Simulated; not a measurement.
Timings for Zr3N4: PBE, HSE06 and more

The system is a crystal of composition Zr3N4. A run at the HSE06 level (14 atoms, 4×4×4 k mesh) took 2.9 min, on one NVIDIA H100 GPU and 2 threads of an AMD EPYC 7R13 (Zen 3). Every run below took under five minutes.

Cell: 14 atoms, space group I-43d, edges of 5.868 Å, angles of 109.5°, 11.11 Å³ per atom. Single points with forces, stress and bands on a path, run with an electronic-structure code. Settings: no spin polarisation. Hardware for each run: one NVIDIA H100 GPU and 2 threads of an AMD EPYC 7R13 (Zen 3).

Method  Basis        k mesh  Gap (eV)  Pressure (GPa)  Largest force (eV/Å)  Wall time  Notes
PBE     PAW, 420 eV  6×6×6   0.68      2.1             0.118                 9.2 s
r²SCAN  PAW, 500 eV  6×6×6   1.01      0.0             0.001                 32 s
HSE06   PAW, 420 eV  4×4×4   1.56      −4.0            0.048                 2.9 min
PBE0    PAW, 420 eV  4×4×4   2.26      −3.8            0.050                 2.7 min    also fields on a grid

No ratio to PBE is drawn for r²SCAN, HSE06 or PBE0, since the runs differ in settings.

Starting cell: 14 atoms, space group I-43d, edges of 5.874 Å, angles of 109.5°, 11.14 Å³ per atom. Relaxations of cell and atoms, computed with an electronic-structure code. Settings: a 6×6×6 k mesh; no spin polarisation. Each run used one NVIDIA H100 GPU and 2 threads of an AMD EPYC 7R13 (Zen 3).

Method  Basis        Relaxed volume (Å³/atom)  Gap (eV)  Wall time
PBEsol  PAW, 420 eV  10.75                     0.75      37 s
r²SCAN  PAW, 500 eV  11.11                     1.01      14 s

No cost ratio is given, since the runs differ in settings.

Times are wall-clock times, each measured once on a host shared with other jobs, which makes it rough. Other jobs may have used the GPU too. The times of the program are those of a development build of December 2026. Gaps are read on the k mesh, which can miss the band edges. Results belong to these settings; their convergence is not shown here.
